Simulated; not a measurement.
# The cost of calculations on Hf32SO63

The system is a supercell of composition Hf32SO63. A run at the HSE06 level (96 atoms, 1×1×1 shifted k mesh) needed 51 s, on one NVIDIA GB200 GPU and 8 threads of an Arm Neoverse V2. Every run below took under a minute.

Cell: 96 atoms, edges of 10.457, 10.035 and 10.083 Å, angles of 90°, 11.02 Å³ per atom. Single points with forces, populations and analysis of states, run with an electronic-structure code. Settings: a 1×1×1 shifted k mesh; no spin polarisation; symmetry off. Each run used one NVIDIA GB200 GPU and 8 threads of an Arm Neoverse V2.

| Method | Basis | Gap (eV) | Largest force (eV/Å) | Wall time |
| --- | --- | --- | --- | --- |
| r²SCAN | PAW, 500 eV | 4.26 | 0.127 | 5.0 s |
| HSE06 | PAW, 420 eV | 5.21 | 0.149 | 51 s |

No cost ratio is given, since the runs differ in settings.

The HSE06 run was launched with `dft run in.yaml --threads 8 --pin off --max-ram 118750MiB --runs-dir r --events-out ev --progress --plain --backend cuda --devices 0, --max-vram 170GiB`.

Each time is the wall time of a single run on a host shared with other jobs, which makes it rough. Other jobs may have used the GPU too. The times of the program are those of a development build of December 2026. Gaps lie between the cell's highest filled and lowest empty level on the k mesh. Results belong to these settings; their convergence is not shown here.
